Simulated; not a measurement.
# How long does r²SCAN take for Ca5Pb3?

The system is a crystal of composition Ca5Pb3. A run at the r²SCAN level (16 atoms, 4×4×5 k mesh) finished in 85 s, on 1 thread of an Intel Xeon Platinum 8375C (Ice Lake). Every run below took under five minutes.

Cell: 16 atoms, space group P6_3/mcm, edges of 9.425, 9.425 and 6.928 Å, angles of 90°, 90° and 120°, 33.31 Å³ per atom. Single points with forces and stress, run with an electronic-structure code. Settings: no spin polarisation.
- PBE (plane waves to 420 eV with PAW; 3×3×4 mesh): 16 s on 1 thread of an Intel Xeon 6975P-C (Granite Rapids); no gap, pressure 0.5 GPa, largest force 0.115 eV/Å
- r²SCAN (plane waves to 500 eV with PAW; 4×4×5 mesh; also populations and field gradients): 85 s on 1 thread of an Intel Xeon Platinum 8375C (Ice Lake); no gap, pressure −0.1 GPa, largest force 0.011 eV/Å

No cost ratio is given, since the runs differ in hardware and settings.

The r²SCAN run was launched with `dft run input.yaml --threads 1 --pin off --max-ram 3072MiB --backend cpu --events-out ev --progress --plain --runs-dir out`.

Each time is the wall time of a single run on a shared host, where other jobs can slow it. The program was a development build of December 2026, and later builds may differ in speed. Results belong to these settings; their convergence is not shown here.
